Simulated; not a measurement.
# MgIn15P15: results and run times by method

The system is a supercell of composition MgIn15P15 with a charge of +1 per cell. A run at the HSE06 level (31 atoms, 1×1×1 shifted k mesh) took 52 s, on 8 threads of an AMD EPYC 9R45 (Zen 5), building on an earlier run. Every run below took under a minute.

Cell: 31 atoms, edges of 10.233 Å, angles of 109.5°, 26.61 Å³ per atom. Single points with forces, computed with an electronic-structure code. Settings: a 1×1×1 shifted k mesh; spin-polarised; total moment held. Each one ran with 8 threads of an AMD EPYC 9R45 (Zen 5).

| Method | Basis | Gap (eV) | Largest force (eV/Å) | Net moment (μB) | Wall time | Notes |
| --- | --- | --- | --- | --- | --- | --- |
| PBE | PAW (an earlier set), 550 eV | 0.41 | 0.021 | 1.00 | 5.8 s |  |
| r²SCAN | PAW (an earlier set), 500 eV | 0.65 | 0.122 | 1.00 | 9.6 s |  |
| HSE06 | PAW (an earlier set), 420 eV | – | 0.195 | – | 52 s | started from an earlier run; also populations, field gradients and analysis of states |

No ratio to PBE is drawn for r²SCAN or HSE06, since the runs differ in settings. At one k point in this cell, the results of HSE06 may be off.

The HSE06 run was launched with `dft run input.yaml --threads 8 --pin off --max-ram 18841MiB --backend cpu --events-out ev --progress --plain --runs-dir out`.

Each time is the wall time of a single run on a shared host, where other jobs can slow it. The program was a development build of December 2026, and later builds may differ in speed. With spin, its times can include a search for a lower state. Gaps lie between the cell's highest filled and lowest empty level on the k mesh. The 1×1×1 mesh is coarse, and a denser one would cost more. Results belong to these settings; their convergence is not shown here.
